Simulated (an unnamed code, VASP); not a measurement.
# The cost of calculations on In2Ge6P2

The system is an interface cell of composition In2Ge6P2. A relaxation of the atoms and part of the cell at the r²SCAN level (10 atoms, 9×9×2 k mesh) took 4.7 min in the unnamed code, on 8 threads of an Intel Xeon Platinum 8488C (Sapphire Rapids).

Starting cell: 10 atoms, edges of 4.013, 4.013 and 16.016 Å, angles of 90°, 90° and 120°. Relaxation of the atoms and part of the cell, run with the unnamed code. Further output: populations and fields on a grid. Settings: plane waves to 500 eV with PAW; a 9×9×2 k mesh; no spin polarisation. r²SCAN took 4.7 min on 8 threads of an Intel Xeon Platinum 8488C (Sapphire Rapids). Result: no gap.

Another structure of this composition: 10 atoms, edges of 3.975, 3.975 and 16.501 Å, angles of 90°, 90° and 120°. Single point with forces, stress and fields on a grid, run with VASP 6.6.1. Settings: plane waves to 410 eV with PAW (Ge_d, In_d, P); a 9×9×2 k mesh; no spin polarisation; revPBE. Result: no gap, largest force 0.143 eV/Å.

The r²SCAN run was launched with `dft run input.yaml --threads 8 --pin off --max-ram 20480MiB --backend cpu --events-out ev --progress --plain --runs-dir out`.

Each time is the wall time of a single run on a host shared with other jobs, which makes it rough. The unnamed code was a development build of December 2026, and later builds may differ in speed. Results belong to these settings; their convergence is not shown here.
